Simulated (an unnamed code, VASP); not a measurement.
# What PBE and B3LYP cost for B16As15

The system is a supercell of composition B16As15 with a charge of −1 per cell. A run at the B3LYP level (31 atoms, 1×1×1 shifted k mesh) took 44 min in VASP, with 1 MPI rank on an Intel Xeon Platinum 8259CL (Cascade Lake).

Cell: 31 atoms, edges of 8.330 Å, angles of 109.5°, 14.35 Å³ per atom. Single points with forces, computed with the unnamed code. Settings: a 1×1×1 shifted k mesh; spin-polarised; total moment held. Hardware for each run: 8 threads of an Intel Xeon 6975P-C (Granite Rapids).

| Method | Basis | Gap (eV) | Largest force (eV/Å) | Net moment (μB) |
| --- | --- | --- | --- | --- |
| LDA | PAW (an earlier set), 420 eV | 0.07 | 0.215 | 2.00 |
| PBE | PAW (an earlier set), 550 eV | 0.35 | 0.005 | 2.00 |
| r²SCAN | PAW (an earlier set), 500 eV | 0.88 | 0.099 | 2.00 |

No ratio to PBE is drawn for r²SCAN, since the runs differ in settings.

Cell: 31 atoms, edges of 8.330 Å, angles of 109.5°, 14.35 Å³ per atom. Its atoms' positions may differ from those above. Single points with forces and stress, run with VASP 6.6.1. Settings: plane waves to 420 eV with PAW (As, B); a 1×1×1 shifted k mesh; no spin polarisation. Each run used 1 MPI rank on an Intel Xeon Platinum 8259CL (Cascade Lake).

| Method | Gap (eV) | Largest force (eV/Å) | Wall time | Notes |
| --- | --- | --- | --- | --- |
| PBE | none | 0.762 | 1.8 min |  |
| B3LYP | – | 0.856 | 44 min | PRECFOCK = Fast |

No ratio is drawn from the two times, because of possibly different loads on the hosts. The forces show that the atoms are well away from equilibrium. The time of B3LYP includes a first step with PBE, which took 2.6 min.

Each step of the B3LYP run was launched with `mpirun -np 1 vasp_std > vasp.out`.

Each time is the wall time of a single run on a shared host, where other jobs can slow it. The unnamed code was a development build of December 2026. Gaps lie between the cell's highest filled and lowest empty level on the k mesh. The 1×1×1 mesh is coarse, and a denser one would cost more. Results belong to these settings; their convergence is not shown here.
